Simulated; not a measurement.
# How long does CCSDT(Q) take for WOCl?

WOCl has 3 atoms, and is taken here with a charge of +1 and with spin multiplicity 1. A run at the CCSDT(Q)/def2-SVP level (64 basis functions) took 8.5 s, on one NVIDIA H100 GPU and 2 threads of an AMD EPYC 7R13 (Zen 3). Every run below took under a minute.

Neighbour distances: W–Cl 2.27 Å, W–O 1.68 Å. Single points, computed with an electronic-structure code. Settings: def2-SVP (64 functions); core potential.

| Method | Energy (hartree) | Correlation energy (hartree) | Wall time | Hardware | Notes |
| --- | --- | --- | --- | --- | --- |
| PBE | −601.78961 | – | 26 s | 1 thread, AMD EPYC 7R13 (Zen 3) | unrestricted |
| r²SCAN | −601.97734 | – | 45 s | 1 thread, AMD EPYC 7R13 (Zen 3) | unrestricted |
| HF | −600.25485 | – | 11 s | 1 thread, AMD EPYC 7R13 (Zen 3) | unrestricted |
| B3LYP | −602.03519 | – | 13 s | 1 thread, AMD EPYC 7R13 (Zen 3) | unrestricted |
| PBE0 | −601.75390 | – | 13 s | 1 thread, AMD EPYC 7R13 (Zen 3) | unrestricted |
| ωB97M-V | −601.85885 | – | 51 s | 1 thread, AMD EPYC 7R13 (Zen 3) | unrestricted |
| B2PLYP | −601.60271 | – | 19 s | 1 thread, AMD EPYC 7R13 (Zen 3) | 10 frozen orbitals; unrestricted |
| RPA@PBE | −600.92288 | −0.72826 | 18 s | 1 thread, AMD EPYC 7R13 (Zen 3) | 10 frozen orbitals; unrestricted |
| CCSD(T) | −600.73011 | −0.50510 | 9.0 s | 1 thread, AMD EPYC 7R13 (Zen 3) | 10 frozen orbitals |
| CCSDT(Q) | −600.73425 | −0.50923 | 8.5 s | 1 × NVIDIA H100 + 2 threads, AMD EPYC 7R13 (Zen 3) | 10 frozen orbitals |

No ratio to PBE is drawn for the higher levels, because of different hardware or settings or searches for a lower state. ⟨S²⟩ of the unrestricted determinant reaches 1.01, against 0.00 for a pure spin state. CCSDT(Q) lies 4.14 millihartree below CCSD(T). The T1 diagnostic reaches 0.051, so coupled cluster is less dependable here than usual.

The CCSDT(Q) run was launched with `dft run in.yaml --threads 2 --pin off --events-out ev --progress --plain --max-ram 24576MiB --backend cuda --devices 0, --max-vram 18GiB`.

Each time is the wall time of a single run on a shared host, where other jobs can slow it. Other jobs may have used the GPU too. The times of the program are those of a development build of December 2026. Unless noted, its times include a search for a lower state from other starts. Results belong to these settings; their convergence is not shown here.
